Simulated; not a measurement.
# C5H3ClOSe: results and run times by method

C5H3ClOSe (SMILES O=Cc1c[se]c(Cl)c1) has 11 atoms, and is taken here as neutral and with spin multiplicity 1. A run at the CCSD(T)/def2-SVP level (149 basis functions) took 51 s, on 4 threads of an Arm Neoverse V1. Every run below took under a minute.

Neighbour distances include: C–Se 1.86 to 1.89 Å, C–Cl 1.72 Å, C–O 1.21 Å, C–C 1.37 to 1.48 Å. Single points, computed with an electronic-structure code. Each run used 4 threads of an Arm Neoverse V1.

| Method | Basis | Energy (hartree) | Correlation energy (hartree) | Wall time | Notes |
| --- | --- | --- | --- | --- | --- |
| MP2 | def2-TZVPP (318 functions) | −3126.83310 | −1.47269 | 13 s | 20 frozen orbitals |
| CCSD(T) | def2-SVP (149 functions) | −3125.87456 | −1.27596 | 51 s | 20 frozen orbitals |

No cost ratio is given, since the runs differ in settings.

Another geometry was used too. Neighbour distances include: C–Se 1.84 to 1.88 Å, C–Cl 1.71 Å, C–O 1.20 Å, C–C 1.35 to 1.46 Å. Single point, run with an electronic-structure code. Settings: def2-SVP (149 functions); no search from other starts. r²SCAN-D4 took 2.6 s on 4 threads of an Arm Neoverse V1. Result: energy −3128.46970 hartree.

The CCSD(T)/def2-SVP run was launched with `dft run input.yaml --threads 4 --pin off --max-ram 7830MiB --events-out events.jsonl --progress --plain --runs-dir runs`.

Times are wall-clock times, each measured once on a shared host, where other jobs can slow it. The program was a development build of December 2026, and later builds may differ in speed. Unless noted, its times include a search for a lower state from other starts. The results hold for the settings shown, and need not be converged.
